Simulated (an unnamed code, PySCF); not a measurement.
# What SVWN5 and CCSD(T) cost for AlBrCl2

AlBrCl2 (SMILES [Cl][Al]([Cl])[Br]) has 4 atoms, and is taken here as neutral and with spin multiplicity 1. A run at the CCSD(T)/cc-pVDZ level (81 basis functions) needed 8.4 s in the unnamed code, on 1 thread of an Intel Xeon Platinum 8488C (Sapphire Rapids).

Neighbour distances: Al–Br 2.23 Å, Al–Cl 2.07 Å. Single points, computed with the unnamed code. Settings: cc-pVDZ (81 functions). Each one ran with 1 thread of an Intel Xeon Platinum 8488C (Sapphire Rapids).

| Method | Energy (hartree) | Correlation energy (hartree) | HOMO–LUMO gap (eV) | Wall time | Notes |
| --- | --- | --- | --- | --- | --- |
| SVWN5 | −3729.60658 | – | 5.29 | 3.6 s |  |
| revPBE | −3736.71693 | – | 5.49 | 5.1 s |  |
| r²SCAN | −3737.07207 | – | 6.18 | 10 s |  |
| HF | −3733.53284 | – | 13.63 | 3.3 s |  |
| B3LYP | −3737.24158 | – | 7.06 | 6.3 s |  |
| HSE06 | −3736.44162 | – | 6.82 | 7.2 s |  |
| PBE0 | −3736.45801 | – | 7.59 | 6.3 s |  |
| PBE-QIDH | −3735.80397 | – | – | 9.3 s | 24 frozen orbitals |
| MP2 | −3733.97848 | −0.44565 | – | 3.6 s | 24 frozen orbitals |
| RPA@PBE | −3734.20615 | −0.70464 | – | 7.8 s | 24 frozen orbitals |
| CCSD(T) | −3734.02116 | −0.48832 | – | 8.4 s | 24 frozen orbitals |

At the same numerical settings on the same kind of machine, PBE-QIDH took about 2.6 times as long as SVWN5, MP2 about as long and RPA@PBE about 2.2 times. No ratio to SVWN5 is drawn for CCSD(T), since the runs differ in settings. MP2 gives 91 % of the correlation energy of CCSD(T).

The geometry is the same as above. Single point, computed with PySCF 2.14.0. Settings: x2c-TZVPPall (174 functions); sfX2C. G₀W₀@BP86 result: HOMO–LUMO gap 10.90 eV.

The GW gap is that between quasiparticle levels.

The CCSD(T)/cc-pVDZ run was launched with `dft run input.yaml --threads 1 --pin off --max-ram 2610MiB --events-out events.jsonl --progress --plain --runs-dir runs`.

Times are wall-clock times, each measured once on a shared host, where other jobs can slow it. The times of the unnamed code are those of a development build of December 2026. Unless noted, its times include a search for a lower state from other starts. Results belong to these settings; their convergence is not shown here.
